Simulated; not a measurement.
CH7BFNOSi: results and run times by method

CH7BFNOSi (SMILES CBO[SiH](N)F) has 13 atoms, and is taken here as neutral and with spin multiplicity 1. A run at the CCSD(T)/def2-TZVPP level (295 basis functions) finished in 4.2 s, on one NVIDIA H100 GPU and 2 threads of an AMD EPYC 7R13 (Zen 3). Every run below took under ten seconds.

Neighbour distances include: Si–F 1.60 Å, Si–O 1.64 Å, Si–N 1.69 Å, B–O 1.36 Å. Single points, run with an electronic-structure code. Hardware for each run: one NVIDIA H100 GPU and 2 threads of an AMD EPYC 7R13 (Zen 3).

Method     Basis                       Energy (hartree)  Correlation energy (hartree)  HOMO–LUMO gap (eV)  Dipole (D)  Wall time  Notes
PBE-D4     def2-TZVPP (295 functions)  −586.33143        –                             5.57                1.86        2.7 s      also forces
r²SCAN-D4  def2-TZVPP (295 functions)  −586.65173        –                             6.28                1.83        2.5 s      also forces
B3LYP-D4   def2-TZVPP (295 functions)  −586.87391        –                             7.58                1.81        1.9 s      also forces
PBE0-D4    def2-TZVPP (295 functions)  −586.38147        –                             8.09                –           2.2 s
ωB97X-V    def2-TZVPP (295 functions)  −586.68675        –                             12.80               –           2.2 s
B2PLYP     def2-TZVPP (295 functions)  −586.50193        –                             –                   –           2.5 s      10 frozen orbitals
MP2        def2-QZVPP (565 functions)  −585.87436        −1.17383                      –                   –           3.9 s      10 frozen orbitals
CCSD(T)    def2-TZVPP (295 functions)  −585.84283        −1.16684                      –                   –           4.2 s      10 frozen orbitals

No ratio to PBE-D4/def2-TZVPP is drawn for the higher levels, because of different settings or a GPU on a shared host.

The CCSD(T)/def2-TZVPP run was launched with:
    dft run in.yaml --threads 2 --pin off --events-out ev --progress --plain --max-ram 22528MiB --backend cuda --devices 0, --max-vram 18GiB

Each time is the wall time of a single run on a shared host, where other jobs can slow it. Other jobs may have used the GPU too. The times of the program are those of a development build of December 2026. Unless noted, its times include a search for a lower state from other starts. Results belong to these settings; their convergence is not shown here.
